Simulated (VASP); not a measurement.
# The cost of calculations on AcSb

The system is a crystal of composition AcSb. A run at the r²SCAN level (2 atoms, 8×8×8 k mesh) took 3.0 min in VASP, with 1 MPI rank on an Intel Xeon. Every run below took under five minutes.

Cell: 2 atoms, space group Pm-3m, edges of 4.097 Å, angles of 90°, 34.37 Å³ per atom. Single points, computed with VASP 6.6.1. Settings: an 8×8×8 k mesh; no spin polarisation. Hardware for each run: 1 MPI rank on an Intel Xeon.
- LDA (plane waves to 500 eV with PAW (Ac, Sb)): 18 s; no gap, pressure −3.6 GPa
- PBEsol (plane waves to 500 eV with PAW (Ac, Sb)): 24 s; no gap, pressure −2.4 GPa
- r²SCAN (plane waves to 800 eV with PAW (Ac, Sb); also fields on a grid): 3.0 min; no gap, pressure 0.3 GPa

No ratio to LDA is drawn for r²SCAN, since the runs differ in settings. The time of r²SCAN includes a first step with PBE, which took 53 s.

Each step of the r²SCAN run was launched with `mpirun -np 1 vasp_std > vasp.out`.

Each time is the wall time of a single run on a shared host, where other jobs can slow it. Results belong to these settings; their convergence is not shown here.
